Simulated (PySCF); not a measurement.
# How long does B3LYP take for C7H12SSi?

C7H12SSi (SMILES CC(C)[SiH2]c1cccs1) has 21 atoms, and is taken here as neutral and with spin multiplicity 1. An NMR calculation at the B3LYP/pcSseg-1 level (227 basis functions) took 80 s in PySCF, on 1 thread of an Arm Neoverse N1.

Neighbour distances include: C–S 1.71 to 1.73 Å, Si–C 1.87 to 1.89 Å, C–C 1.37 to 1.53 Å, Si–H 1.50 Å. NMR calculations, computed with PySCF 2.14.0 (with in-house routines). Settings: pcSseg-1 (227 functions); density fitting. Hardware for each run: 1 thread of an Arm Neoverse N1.

| Method | Mean C shielding (ppm) | Mean H shielding (ppm) | HOMO–LUMO gap (eV) | Wall time | Notes |
| --- | --- | --- | --- | --- | --- |
| B3LYP | 90.8 | 28.24 | 5.74 | 80 s |  |
| PBE0 | 96.9 | 28.08 | 6.14 | 87 s | also field gradients |

No ratio is drawn from the two times, since the runs differ in settings.

Each time is the wall time of a single run on a host shared with other jobs, which makes it rough. Results belong to these settings; their convergence is not shown here.
